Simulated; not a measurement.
# How long does r²SCAN take for PtAl3?

The system is a crystal of composition PtAl3. A run at the r²SCAN level (4 atoms, 4×4×4 k mesh) finished in 2.6 s, on 1 thread of a virtual AMD Turin (Zen 5). Every run below took under a minute.

Cell: 4 atoms, space group Pm-3m, edges of 3.934 Å, angles of 90°, 15.22 Å³ per atom. Single points with forces and stress, run with an electronic-structure code. Settings: a 4×4×4 k mesh; no spin polarisation.
- PBE (plane waves to 420 eV with PAW): 1.8 s on 1 thread of an Arm Neoverse V1; no gap, pressure 1.9 GPa
- r²SCAN (plane waves to 500 eV with PAW): 2.6 s on 1 thread of a virtual AMD Turin (Zen 5); no gap, pressure −2.1 GPa

No ratio is drawn from the two times, since the runs differ in hardware and settings.

The starting cell is the same as above. Relaxation of cell and atoms, computed with an electronic-structure code. Settings: plane waves to 500 eV with PAW; a 12×12×12 k mesh; no spin polarisation. r²SCAN took 26 s on 1 thread of a virtual AMD Turin (Zen 5). Result: relaxed volume 14.80 Å³/atom, no gap.

The r²SCAN (single point) run was launched with `dft run input.yaml --threads 1 --pin off --max-ram 3072MiB --backend cpu --events-out ev --progress --plain --runs-dir out`.

Times are wall-clock times, each measured once on a host shared with other jobs, which makes it rough. The program was a development build of December 2026, and later builds may differ in speed. Results belong to these settings; their convergence is not shown here.
